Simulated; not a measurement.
What PBE and CCSD(T) cost for GaH2S

GaH2S (SMILES [S-][GaH2]) has 4 atoms, and is taken here with a charge of −1 and with spin multiplicity 1. A run at the CCSD(T)/def2-TZVPPD level (139 basis functions) needed 7.0 s, on 2 threads of an Intel Xeon Platinum 8259CL (Cascade Lake). Every run below took under ten seconds.

Neighbour distances: Ga–S 2.11 Å, Ga–H 1.61 Å. Single points, computed with an electronic-structure code. Settings: def2-TZVPPD (139 functions). Each one ran with 2 threads of an Intel Xeon Platinum 8259CL (Cascade Lake).

Method     Energy (hartree)  Correlation energy (hartree)  HOMO–LUMO gap (eV)  Wall time  Notes
PBE-D4     −2323.87188       –                             –                   1.2 s
r²SCAN-D4  −2324.29852       –                             –                   2.6 s
B3LYP-D4   −2324.41462       –                             –                   2.0 s
PBE0-D4    −2323.94287       –                             4.32                1.8 s
ωB97M-V    −2324.20209       –                             –                   6.0 s
CCSD(T)    −2322.47429       −0.46164                      –                   7.0 s      14 frozen orbitals

With matching settings and hardware, r²SCAN-D4 took about 2.2 times as long as PBE-D4, ωB97M-V about 5.0 times and CCSD(T) about 5.8 times.

The CCSD(T) run was launched with:
    dft run in.yaml --threads 2 --pin off --events-out ev --progress --plain --max-ram 4352MiB

Each time is the wall time of a single run on a host shared with other jobs, which makes it rough. The times of the program are those of a development build of December 2026. Unless noted, its times include a search for a lower state from other starts. Results belong to these settings; their convergence is not shown here.
